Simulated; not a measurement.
# How long does CCSD(T) take for C3H11GeN?

C3H11GeN (SMILES C[C](C)(N)[GeH3]) has 16 atoms, and is taken here as neutral and with spin multiplicity 1. A run at the CCSD(T)/def2-SVP level (143 basis functions) finished in 15 s, on 2 threads of an Intel Xeon 6975P-C (Granite Rapids). Every run below took under a minute.

Neighbour distances include: Ge–C 2.00 Å, C–N 1.47 Å, C–C 1.53 to 1.54 Å, Ge–H 1.54 to 1.55 Å. Single points, computed with an electronic-structure code. Hardware for each run: 2 threads of an Intel Xeon 6975P-C (Granite Rapids).
- MP2 (def2-TZVPP, 326 functions; 13 frozen orbitals): 9.0 s; energy −2250.89246 hartree, correlation energy −1.02040 hartree
- CCSD(T) (def2-SVP, 143 functions; 13 frozen orbitals): 15 s; energy −2250.35361 hartree, correlation energy −0.93851 hartree

No cost ratio is given, since the runs differ in settings.

Neighbour distances at the start include: Ge–C 1.96 Å, C–N 1.47 Å, C–C 1.49 to 1.51 Å, Ge–H 1.51 to 1.55 Å. Geometry optimisation, computed with an electronic-structure code. Settings: def2-SVP (143 functions). PBE0 took 51 s on 2 threads of an Arm Neoverse V2. Result: energy −2251.81686 hartree, dipole 1.72 D.

Another geometry was used too. Neighbour distances include: Ge–C 2.00 Å, C–N 1.46 Å, C–C 1.52 to 1.53 Å, Ge–H 1.49 to 1.50 Å. Single point, computed with an electronic-structure code. Settings: def2-SVP (143 functions); no search from other starts. r²SCAN-D4 took 1.6 s on 2 threads of an Intel Xeon 6975P-C (Granite Rapids). Result: energy −2252.17330 hartree, HOMO–LUMO gap 6.19 eV.

The CCSD(T)/def2-SVP run was launched with `dft run input.yaml --threads 2 --pin off --max-ram 5220MiB --events-out events.jsonl --progress --plain --runs-dir runs`.

Each time is the wall time of a single run on a host shared with other jobs, which makes it rough. The times of the program are those of a development build of December 2026. Unless noted, its times include a search for a lower state from other starts. The results hold for the settings shown, and need not be converged.
